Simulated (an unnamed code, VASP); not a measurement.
GaSi31H at 4 levels of theory: results, times and hardware

The system is a supercell of composition GaSi31H.

Cell: 33 atoms, edges of 9.474 Å, angles of 109.5°, 19.84 Å³ per atom. Single points with forces, run with the unnamed code. Settings: a 1×1×1 shifted k mesh; no spin polarisation. Each run used 8 threads of an Intel Xeon Platinum 8488C (Sapphire Rapids).

Method  Basis                         Gap (eV)  Largest force (eV/Å)  Wall time
LDA     PAW (an earlier set), 420 eV  1.53      0.195                 1.5 s
PBE     PAW (an earlier set), 550 eV  1.62      0.005                 3.2 s
r²SCAN  PAW (an earlier set), 500 eV  1.87      0.203                 3.1 s

No ratio to PBE is drawn for r²SCAN, since the runs differ in settings.

Cell: 33 atoms, edges of 9.474 Å, angles of 109.5°, 19.84 Å³ per atom. Its atoms' positions may differ from those above. Single point with forces, stress and fields on a grid, computed with VASP 6.6.1. Settings: plane waves to 520 eV with PAW (Ga_d, H, Si); a 1×1×1 k mesh; no spin polarisation; HSE06 (PRECFOCK = Fast) on one NVIDIA H100 GPU and 1 MPI rank on an AMD EPYC 7R13 (Zen 3). Result: gap 1.14 eV, pressure 0.6 GPa, largest force 1.593 eV/Å.

The forces show that the atoms are well away from equilibrium.

Each step of the HSE06 run was launched with:
    mpirun -np 1 vasp_gam > vasp.out

Times are wall-clock times, each measured once on a host shared with other jobs, which makes it rough. The times of the unnamed code are those of a development build of December 2026. Gaps lie between the cell's highest filled and lowest empty level on the k mesh. The 1×1×1 mesh is coarse, and a denser one would cost more. Results belong to these settings; their convergence is not shown here.
